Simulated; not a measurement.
# Timings for C4H9NS: r²SCAN, CCSD(T) and more

C4H9NS (SMILES C=C(S)CCN) has 15 atoms, and is taken here as neutral and with spin multiplicity 1. A run at the CCSD(T)/def2-SVP level (133 basis functions) needed 9.6 s, on 2 threads of an Intel Xeon 6975P-C (Granite Rapids). Every run below took under ten seconds.

Neighbour distances include: C–S 1.79 Å, C–N 1.47 Å, C–C 1.34 to 1.54 Å, S–H 1.37 Å. Single points, computed with an electronic-structure code. Each one ran with 2 threads of an Intel Xeon 6975P-C (Granite Rapids).

| Method | Basis | Energy (hartree) | Correlation energy (hartree) | Wall time | Notes |
| --- | --- | --- | --- | --- | --- |
| MP2 | def2-TZVPP (323 functions) | −609.82240 | −1.07182 | 7.5 s | 10 frozen orbitals |
| CCSD(T) | def2-SVP (133 functions) | −609.34032 | −0.96279 | 9.6 s | 10 frozen orbitals |

No ratio is drawn from the two times, since the runs differ in settings.

Another geometry was used too. Neighbour distances include: C–S 1.78 Å, C–N 1.45 Å, C–C 1.33 to 1.55 Å, S–H 1.33 Å. Single point, computed with an electronic-structure code. Settings: def2-SVP (133 functions); no search from other starts. r²SCAN-D4 took 1.4 s on 2 threads of an Intel Xeon 6975P-C (Granite Rapids). Result: energy −610.31802 hartree, HOMO–LUMO gap 4.88 eV.

The CCSD(T)/def2-SVP run was launched with `dft run input.yaml --threads 2 --pin off --max-ram 5220MiB --events-out events.jsonl --progress --plain --runs-dir runs`.

Each time is the wall time of a single run on a shared host, where other jobs can slow it. The program was a development build of December 2026, and later builds may differ in speed. Unless noted, its times include a search for a lower state from other starts. Results belong to these settings; their convergence is not shown here.
